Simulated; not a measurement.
Timings for CH2F2GeO: HF and r²SCAN

CH2F2GeO has 7 atoms, and is taken here as neutral and with spin multiplicity 1. A run at the r²SCAN-D4/def2-SVP level (98 basis functions) needed 3.3 s, on 1 thread of an Arm Neoverse V1. Every run below took under ten seconds.

Neighbour distances: Ge–F 1.84 Å, C–O 1.20 Å, C–H 1.10 Å. No bond of normal length joins CH2O and GeF2, which come within 2.46 Å. Single points, computed with an electronic-structure code. Hardware for each run: 1 thread of an Arm Neoverse V1.

Method     Basis                    Energy (hartree)  Wall time  Notes
r²SCAN-D4  def2-SVP (98 functions)  −2390.62173       3.3 s      no search from other starts
HF         STO-3G (40 functions)    −2360.16998       0.34 s

No ratio is drawn from the two times, since the runs differ in settings.

The r²SCAN-D4/def2-SVP run was launched with:
    dft run input.yaml --threads 1 --pin off --max-ram 2610MiB --events-out events.jsonl --progress --plain --runs-dir runs

Times are wall-clock times, each measured once on a shared host, where other jobs can slow it. The program was a development build of December 2026, and later builds may differ in speed. Unless noted, its times include a search for a lower state from other starts. The results hold for the settings shown, and need not be converged.
